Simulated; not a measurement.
# How long does r²SCAN take for C6H8N?

C6H8N (SMILES CC#CC[N+]#CC) has 15 atoms, and is taken here with a charge of +1 and with spin multiplicity 1. A run at the r²SCAN-D4/def2-SVP level (138 basis functions) needed 1.2 s, on 4 threads of an Arm Neoverse V2.

Neighbour distances: C–N 1.15 to 1.39 Å, C–C 1.20 to 1.45 Å, C–H 1.09 to 1.10 Å. Single points, run with an electronic-structure code. Each run used 4 threads of an Arm Neoverse V2.
- r²SCAN-D4 (def2-SVP, 138 functions; no search from other starts): 1.2 s; energy −287.46438 hartree
- HF (STO-3G, 43 functions): 0.14 s; energy −282.52836 hartree

No ratio is drawn from the two times, since the runs differ in settings.

The r²SCAN-D4/def2-SVP run was launched with `dft run input.yaml --threads 4 --pin off --max-ram 7830MiB --events-out events.jsonl --progress --plain --runs-dir runs`.

Times are wall-clock times, each measured once on a host shared with other jobs, which makes it rough. The program was a development build of December 2026, and later builds may differ in speed. Unless noted, its times include a search for a lower state from other starts. Results belong to these settings; their convergence is not shown here.
